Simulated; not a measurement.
# What PBEsol and HSE06 cost for HgCd15S16

The system is a periodic cell of composition HgCd15S16. A run at the HSE06 level (64 atoms, 1×1×1 k mesh) needed 42 s, on one NVIDIA GB300 GPU and 8 threads of an Arm Neoverse V2.

Cell: 64 atoms, edges of 11.655 Å, angles of 90°, 24.74 Å³ per atom. Single point with forces, populations and analysis of states, run with an electronic-structure code. Settings: plane waves to 420 eV with PAW; a 1×1×1 k mesh; no spin polarisation. HSE06 took 42 s on one NVIDIA GB300 GPU and 8 threads of an Arm Neoverse V2. Result: gap 2.05 eV, largest force 0.066 eV/Å.

Starting cell: 64 atoms, space group P1, edges of 11.655 Å, angles of 90°, 24.74 Å³ per atom. Relaxation of the atoms and part of the cell, computed with an electronic-structure code. Further output: populations. Settings: plane waves to 420 eV with PAW; a 1×1×1 shifted k mesh; no spin polarisation; symmetry off. PBEsol took 8.4 s on one NVIDIA GB300 GPU and 8 threads of an Arm Neoverse V2. Result: relaxed volume 24.74 Å³/atom, gap 1.89 eV.

The HSE06 run was launched with `dft run in.yaml --threads 8 --pin off --max-ram 118750MiB --runs-dir r --events-out ev --progress --plain --backend cuda --devices 0,`.

Times are wall-clock times, each measured once on a shared host, where other jobs can slow it. Other jobs may have used the GPU too. The program was a development build of December 2026, and later builds may differ in speed. Gaps are read on the k mesh, which can miss the band edges. Results belong to these settings; their convergence is not shown here.
